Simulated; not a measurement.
# How long does r²SCAN take for CI4?

CI4 has 5 atoms, and is taken here as neutral and with spin multiplicity 1. A run at the r²SCAN-D4/def2-SVP level (118 basis functions) finished in 5.4 s, on 2 threads of an Intel Xeon at 2.5 GHz (Skylake/Cascade Lake).

Neighbour distances: I–I 2.83 to 2.87 Å, C–I 2.07 to 2.08 Å. Single points, run with an electronic-structure code. Each run used 2 threads of an Intel Xeon at 2.5 GHz (Skylake/Cascade Lake).
- r²SCAN-D4 (def2-SVP, 118 functions; no search from other starts; core potential): 5.4 s; energy −1229.15700 hartree
- HF (STO-3G, 113 functions): 21 s; energy −27439.87006 hartree

No cost ratio is given, since the runs differ in settings.

The r²SCAN-D4/def2-SVP run was launched with `dft run input.yaml --threads 2 --pin off --max-ram 4350MiB --events-out events.jsonl --progress --plain --runs-dir runs`.

Times are wall-clock times, each measured once on a host shared with other jobs, which makes it rough. The times of the program are those of a development build of December 2026. Unless noted, its times include a search for a lower state from other starts. The results hold for the settings shown, and need not be converged.
